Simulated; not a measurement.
# Timings for TmH12O6: PBE, PBE0 and more

TmH12O6 has 19 atoms, and is taken here with a charge of +2 and with spin multiplicity 2. A run at the PBE0-D4/def2-TZVP level (354 basis functions) needed 6.2 min, on 4 threads of an Arm Neoverse N1, building on an earlier run. Every run below took under ten minutes.

Neighbour distances: Tm–O 2.27 Å, O–H 0.98 Å. Single points, run with an electronic-structure code. Settings: def2-TZVP (354 functions); unrestricted; no search from other starts; core potential; started from an earlier run. Hardware for each run: 4 threads of an Arm Neoverse N1.
- PBE-D4: 84 s; energy −1543.90304 hartree
- HF: 8.3 min; energy −1538.43257 hartree
- PBE0-D4: 6.2 min; energy −1543.58043 hartree

No ratio to PBE-D4 is drawn for PBE0-D4, because of a start from an earlier run.

The PBE0-D4 run was launched with `dft run in.yaml --threads 4 --pin off --events-out ev --progress --plain --max-ram 6963MiB`.

Times are wall-clock times, each measured once on a shared host, where other jobs can slow it. The program was a development build of December 2026, and later builds may differ in speed. Results belong to these settings; their convergence is not shown here.
